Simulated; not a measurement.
What PBE and CCSD(T) cost for ScAlN2

ScAlN2 has 4 atoms, and is taken here as neutral and with spin multiplicity 5, which need not be its ground state. A run at the CCSD(T)/def2-TZVPP level (168 basis functions) took 92 s, on 4 threads of an Arm Neoverse V2, building on an earlier run. Every run below took under five minutes.

Neighbour distances: Sc–Al 2.93 Å, Sc–N 1.97 to 1.98 Å, Al–N 1.81 Å. Single points, computed with an electronic-structure code. Settings: unrestricted; no search from other starts. Each one ran with 4 threads of an Arm Neoverse V2.

Method        Basis                       Energy (hartree)  Correlation energy (hartree)  Wall time  Notes
BLYP-D4       def2-TZVP (144 functions)   −1112.61296       –                             1.9 s      started from an earlier run
PBE-D4        def2-TZVP (144 functions)   −1112.12067       –                             2.0 s      started from an earlier run
r²SCAN-D4     def2-TZVP (144 functions)   −1112.47600       –                             5.5 s      started from an earlier run
HF            6-31G (58 functions)        −1110.38369       –                             0.85 s
B3LYP-D4      def2-TZVP (144 functions)   −1112.62176       –                             2.9 s      started from an earlier run
CAM-B3LYP-D4  def2-TZVP (144 functions)   −1112.55522       –                             7.5 s      started from an earlier run
PBE0-D4       def2-TZVP (144 functions)   −1112.14914       –                             6.0 s      started from an earlier run
PBE-QIDH      def2-TZVP (144 functions)   −1111.90221       –                             9.0 s      12 frozen orbitals; started from an earlier run
MP2           def2-TZVP (144 functions)   −1111.20503       −0.64604                      4.0 s      12 frozen orbitals; started from an earlier run
RPA@PBE       def2-TZVP (144 functions)   −1111.59387       −1.15619                      3.0 s      12 frozen orbitals; started from an earlier run
CCSD(T)       def2-TZVPP (168 functions)  −1111.30717       −0.74567                      92 s       12 frozen orbitals; started from an earlier run

No ratio to PBE-D4/def2-TZVP is drawn for the higher levels, because of different settings or a start from an earlier run. The T1 diagnostic reaches 0.081, so coupled cluster is less dependable here than usual.

The CCSD(T)/def2-TZVPP run was launched with:
    dft run in.yaml --threads 4 --pin off --events-out ev --progress --plain --max-ram 3916MiB

Times are wall-clock times, each measured once on a shared host, where other jobs can slow it. The times of the program are those of a development build of December 2026. The results hold for the settings shown, and need not be converged.
